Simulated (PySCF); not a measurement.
What KT3 and PBE0 cost for C7H7NO

C7H7NO (SMILES CC(=O)c1cccnc1) has 16 atoms, and is taken here as neutral and with spin multiplicity 1. An NMR calculation at the PBE0/pcSseg-2 level (422 basis functions) needed 47 s in PySCF, on 2 threads of an AMD EPYC 7B13 (Zen 3). Every run below took under five minutes.

Neighbour distances: C–O 1.21 Å, C–N 1.33 Å, C–C 1.38 to 1.50 Å, C–H 1.08 to 1.09 Å. NMR calculations, computed with PySCF 2.14.0 (with in-house routines). Settings: pcSseg-2 (422 functions); density fitting. Each one ran with 2 threads of an AMD EPYC 7B13 (Zen 3).

Method   Mean C shielding (ppm)  Mean H shielding (ppm)  HOMO–LUMO gap (eV)  Wall time  Notes
KT3      54.4                    25.67                   3.21                69 s
B97-2    48.0                    25.51                   5.17                46 s
PBE0     45.9                    25.35                   5.51                47 s       also field gradients
ωB97X-D  44.5                    25.45                   9.17                62 s

At the same numerical settings on the same kind of machine, ωB97X-D took about as long as KT3. No ratio to KT3 is drawn for PBE0, since the runs differ in settings.

Each time is the wall time of a single run on a shared host, where other jobs can slow it. Results belong to these settings; their convergence is not shown here.
